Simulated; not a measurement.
# The cost of calculations on CH7B3FN3O

CH7B3FN3O (SMILES COB1NBNB(F)N1) has 16 atoms, and is taken here as neutral and with spin multiplicity 1. A run at the CCSD(T)/def2-SVP level (161 basis functions) needed 4.4 min, on 2 threads of an AMD EPYC (Zen 3).

Neighbour distances include: C–O 1.41 Å, B–F 1.35 Å, B–O 1.38 Å, B–N 1.43 to 1.44 Å. Single points, run with an electronic-structure code. Each run used 2 threads of an AMD EPYC (Zen 3).
- MP2 (def2-TZVPP, 377 functions; 9 frozen orbitals): 61 s; energy −455.76216 hartree, correlation energy −1.54484 hartree
- CCSD(T) (def2-SVP, 161 functions; 9 frozen orbitals): 4.4 min; energy −455.01592 hartree, correlation energy −1.32490 hartree

No cost ratio is given, since the runs differ in settings.

Another geometry was used too. Neighbour distances include: C–O 1.41 Å, B–F 1.35 Å, B–O 1.36 Å, B–N 1.41 to 1.43 Å. Single point, run with an electronic-structure code. Settings: def2-SVP (161 functions); no search from other starts. r²SCAN-D4 took 7.8 s on 2 threads of an AMD EPYC (Zen 3). Result: energy −455.98133 hartree, HOMO–LUMO gap 6.80 eV.

The CCSD(T)/def2-SVP run was launched with `dft run input.yaml --threads 2 --pin off --max-ram 5220MiB --events-out events.jsonl --progress --plain --runs-dir runs`.

Times are wall-clock times, each measured once on a shared host, where other jobs can slow it. The times of the program are those of a development build of December 2026. Unless noted, its times include a search for a lower state from other starts. Results belong to these settings; their convergence is not shown here.
